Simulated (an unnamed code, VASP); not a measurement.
# How long does HSE06 take for Zn9Se9?

The system is a supercell of composition Zn9Se9. A run at the HSE06 level (18 atoms, 6×6×1 k mesh) needed 1.7 min in the unnamed code, on 4 threads of an AMD EPYC 9R45 (Zen 5).

Cell: 18 atoms, edges of 4.054, 4.054 and 29.789 Å, angles of 90°, 90° and 120°, 23.55 Å³ per atom. Single points with fields on a grid, computed with the unnamed code. Settings: plane waves to 420 eV with PAW (an earlier set); no spin polarisation. Hardware for each run: 4 threads of an AMD EPYC 9R45 (Zen 5).

| Method | k mesh | Gap (eV) | Wall time | Notes |
| --- | --- | --- | --- | --- |
| PBE-D3(BJ) | 9×9×1 | 1.15 | 11 s | also forces |
| HSE06 | 6×6×1 | 2.26 | 1.7 min |  |

No cost ratio is given, since the runs differ in settings.

Another structure of this composition: 18 atoms, edges of 3.989, 3.989 and 29.310 Å, angles of 90°, 90° and 120°, 22.43 Å³ per atom. Single point with forces, stress and fields on a grid, computed with VASP 6.6.1. Settings: plane waves to 440 eV with PAW (Se, Zn); a 9×9×2 k mesh; no spin polarisation; r²SCAN+rVV10. Result: gap 1.88 eV, pressure 0.1 GPa.

The HSE06 run was launched with `dft run input.yaml --threads 4 --pin off --max-ram 10240MiB --backend cpu --events-out ev --progress --plain --runs-dir out`.

Each time is the wall time of a single run on a host shared with other jobs, which makes it rough. The times of the unnamed code are those of a development build of December 2026. Gaps lie between the cell's highest filled and lowest empty level on the k mesh. Results belong to these settings; their convergence is not shown here.
